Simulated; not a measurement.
# Timings for C2H7FO2Si2: PBE, CCSD(T) and more

C2H7FO2Si2 (SMILES C=C[SiH2][Si](O)(O)F) has 14 atoms, and is taken here as neutral and with spin multiplicity 1. A run at the CCSD(T)/def2-TZVPP level (337 basis functions) finished in 19 s, on one NVIDIA H100 GPU and 2 threads of an AMD EPYC 7R13 (Zen 3). Every run below took under a minute.

Neighbour distances include: Si–Si 2.34 Å, Si–F 1.60 Å, Si–O 1.63 to 1.64 Å, Si–C 1.86 Å. Single points, computed with an electronic-structure code. Each run used one NVIDIA H100 GPU and 2 threads of an AMD EPYC 7R13 (Zen 3).

| Method | Basis | Energy (hartree) | Correlation energy (hartree) | HOMO–LUMO gap (eV) | Dipole (D) | Wall time | Notes |
| --- | --- | --- | --- | --- | --- | --- | --- |
| PBE-D4 | def2-TZVPP (337 functions) | −909.36931 | – | 5.33 | 1.51 | 6.5 s | also forces |
| r²SCAN-D4 | def2-TZVPP (337 functions) | −909.81350 | – | 5.76 | 1.54 | 5.5 s | also forces |
| PBE0-D4 | def2-TZVPP (337 functions) | −909.43538 | – | 7.47 | – | 5.5 s |  |
| ωB97M-V | def2-TZVPP (337 functions) | −909.87702 | – | 11.77 | 1.53 | 8.0 s | also forces |
| ωB97X-V | def2-TZVPP (337 functions) | −909.82419 | – | 12.04 | – | 9.0 s |  |
| B2PLYP | def2-TZVPP (337 functions) | −909.56544 | – | – | – | 7.0 s | 15 frozen orbitals |
| MP2 | def2-QZVPP (635 functions) | −908.60138 | −1.38996 | – | – | 8.0 s | 15 frozen orbitals |
| CCSD(T) | def2-TZVPP (337 functions) | −908.55860 | −1.38124 | – | – | 19 s | 15 frozen orbitals |

No ratio to PBE-D4/def2-TZVPP is drawn for the higher levels, because of different settings or a GPU on a shared host.

The CCSD(T)/def2-TZVPP run was launched with `dft run in.yaml --threads 2 --pin off --events-out ev --progress --plain --max-ram 32768MiB --backend cuda --devices 0, --max-vram 18GiB`.

Times are wall-clock times, each measured once on a shared host, where other jobs can slow it. Other jobs may have used the GPU too. The program was a development build of December 2026, and later builds may differ in speed. Unless noted, its times include a search for a lower state from other starts. The results hold for the settings shown, and need not be converged.
